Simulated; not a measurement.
CHCl2F at 9 levels of theory: results, times and hardware

CHCl2F has 5 atoms, and is taken here with a charge of +1 and with spin multiplicity 2. A run at the MP2/def2-QZVPP level (272 basis functions) took 15 s, on 4 threads of an Arm Neoverse V1. Every run below took under five minutes.

Neighbour distances: Cl–Cl 2.51 Å, C–Cl 1.79 Å, C–F 1.29 Å, C–H 1.09 Å. Single points, computed with an electronic-structure code. Settings: unrestricted. Each one ran with 4 threads of an Arm Neoverse V1.

Method     Basis                       Energy (hartree)  Correlation energy (hartree)  Wall time  Notes
LDA        def2-TZVPP                  −1054.67222       –                             1.7 s
PBE-D4     def2-TZVPP                  −1058.12031       –                             2.6 s
r²SCAN-D4  def2-TZVPP                  −1058.50129       –                             3.7 s
B3LYP-D4   def2-TZVPP                  −1058.65280       –                             2.6 s
PBE0-D4    def2-SVP (69 functions)     −1057.69046       –                             1.2 s
ωB97M-V    def2-TZVPP                  −1058.53140       –                             9.2 s
B2PLYP     def2-TZVPP                  −1058.27027       –                             4.3 s      12 frozen orbitals
MP2        def2-QZVPP (272 functions)  −1057.43507       −0.84529                      15 s       12 frozen orbitals
CCSD(T)    def2-TZVPP                  −1057.40332       −0.84556                      75 s       12 frozen orbitals

No ratio to PBE-D4/def2-TZVPP is drawn for the higher levels, because of different settings or searches for a lower state.

The MP2/def2-QZVPP run was launched with:
    dft run input.yaml --threads 4 --pin off --max-ram 10240MiB --backend cpu --events-out ev --progress --plain --runs-dir out

Each time is the wall time of a single run on a host shared with other jobs, which makes it rough. The program was a development build of December 2026, and later builds may differ in speed. Unless noted, its times include a search for a lower state from other starts. Results belong to these settings; their convergence is not shown here.
